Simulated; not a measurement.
The cost of calculations on LiSiNH5

LiSiNH5 has 8 atoms, and is taken here with a charge of +1 and with spin multiplicity 1. A run at the CCSD(T)/def2-TZVPPD level (192 basis functions) finished in 29 s, on 2 threads of an Arm Neoverse V1.

Neighbour distances include: Si–N 1.81 Å, Li–Si 2.97 Å, Li–N 1.77 Å, Si–H 1.48 Å. Single points, run with an electronic-structure code. Settings: def2-TZVPPD (192 functions). Each one ran with 2 threads of an Arm Neoverse V1.

Method     Energy (hartree)  Correlation energy (hartree)  HOMO–LUMO gap (eV)  Wall time  Notes
PBE-D4     −354.38627        –                             –                   2.2 s
r²SCAN-D4  −354.57244        –                             –                   3.7 s
B3LYP-D4   −354.67794        –                             –                   3.3 s
PBE0-D4    −354.42941        –                             8.35                2.6 s
ωB97M-V    −354.57391        –                             –                   9.0 s
CCSD(T)    −354.07020        −0.43185                      –                   29 s       6 frozen orbitals

With matching settings and hardware, r²SCAN-D4 took about 1.7 times as long as PBE-D4, ωB97M-V about 4.1 times and CCSD(T) about 13 times.

The CCSD(T) run was launched with:
    dft run in.yaml --threads 2 --pin off --events-out ev --progress --plain --max-ram 5222MiB

Times are wall-clock times, each measured once on a host shared with other jobs, which makes it rough. The times of the program are those of a development build of December 2026. Unless noted, its times include a search for a lower state from other starts. The results hold for the settings shown, and need not be converged.
